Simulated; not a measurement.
# The cost of calculations on CHFOZn

CHFOZn (SMILES O=[CH][Zn][F]) has 5 atoms, and is taken here as neutral and with spin multiplicity 3, which need not be its ground state. A run at the PBE0/def2-TZVPD level (177 basis functions) took 22 s, on 1 thread of an Arm Neoverse N1. Every run below took under a minute.

Neighbour distances: Zn–F 1.76 Å, Zn–C 1.99 Å, C–O 1.20 Å, C–H 1.12 Å. Single point, run with an electronic-structure code. Settings: def2-TZVPD (177 functions); unrestricted. PBE0 took 22 s on 1 thread of an Arm Neoverse N1. Result: energy −1992.71080 hartree.

Another geometry was used too. Neighbour distances: Zn–F 1.74 Å, Zn–C 2.06 Å, C–O 1.18 Å, C–H 1.10 Å. Single point, computed with an electronic-structure code. Settings: def2-SVP (78 functions); unrestricted; no search from other starts. r²SCAN-D4 took 14 s on 1 thread of an Arm Neoverse N1. Result: energy −1992.51661 hartree.

The PBE0/def2-TZVPD run was launched with `dft run input.yaml --threads 1 --pin off --max-ram 2610MiB --events-out events.jsonl --progress --plain --runs-dir runs`.

Each time is the wall time of a single run on a host shared with other jobs, which makes it rough. The times of the program are those of a development build of December 2026. Unless noted, its times include a search for a lower state from other starts. Results belong to these settings; their convergence is not shown here.
